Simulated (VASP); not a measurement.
# LuHg6Sb2 at 2 levels of theory: results, times and hardware

The system is a crystal of composition LuHg6Sb2. A run at the r²SCAN level (9 atoms, 3×3×4 k mesh) finished in 15 min in VASP, with 1 MPI rank on an Intel Xeon.

Cell: 9 atoms, space group P-62m, edges of 8.184, 8.184 and 4.210 Å, angles of 90°, 90° and 120°, 27.14 Å³ per atom. Single points with forces and stress, computed with VASP 6.6.1. Settings: a 3×3×4 k mesh; no spin polarisation. Each run used 1 MPI rank on an Intel Xeon.
- LDA (plane waves to 600 eV with PAW (Hg, Lu, Sb)): 4.5 min; no gap, pressure −4.3 GPa, largest force 0.911 eV/Å
- r²SCAN (plane waves to 660 eV with PAW (Hg, Lu, Sb); also fields on a grid): 15 min; no gap, pressure −0.3 GPa, largest force 1.114 eV/Å

No ratio is drawn from the two times, since the runs differ in settings. The forces show that the atoms are well away from equilibrium. The time of r²SCAN includes a first step with PBE, which took 4.4 min.

Each step of the r²SCAN run was launched with `mpirun -np 1 vasp_std > vasp.out`.

Times are wall-clock times, each measured once on a shared host, where other jobs can slow it. Results belong to these settings; their convergence is not shown here.
